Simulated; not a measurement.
# Zr3O6 at 3 levels of theory: results, times and hardware

Zr3O6 has 9 atoms, and is taken here as neutral and with spin multiplicity 1. A run at the PBE0-D4/def2-TZVP level (306 basis functions) finished in 11 s, on 4 threads of an Arm Neoverse V1, building on an earlier run. Every run below took under a minute.

Neighbour distances: Zr–Zr 2.77 to 3.14 Å, Zr–O 1.78 to 2.13 Å. Single points, run with an electronic-structure code. Settings: def2-TZVP (306 functions); no search from other starts; core potential; started from an earlier run. Each run used 4 threads of an Arm Neoverse V1.
- PBE-D4 (also forces): 8.5 s; energy −592.84678 hartree, HOMO–LUMO gap 2.70 eV, dipole 7.95 D
- r²SCAN-D4: 14 s; energy −593.10678 hartree, HOMO–LUMO gap 3.24 eV
- PBE0-D4: 11 s; energy −592.70635 hartree, HOMO–LUMO gap 4.69 eV

No ratio to PBE-D4 is drawn for r²SCAN-D4 or PBE0-D4, since the runs differ in settings.

The PBE0-D4 run was launched with `dft run in.yaml --threads 4 --pin off --events-out ev --progress --plain --max-ram 6963MiB`.

Times are wall-clock times, each measured once on a host shared with other jobs, which makes it rough. The program was a development build of December 2026, and later builds may differ in speed. Results belong to these settings; their convergence is not shown here.
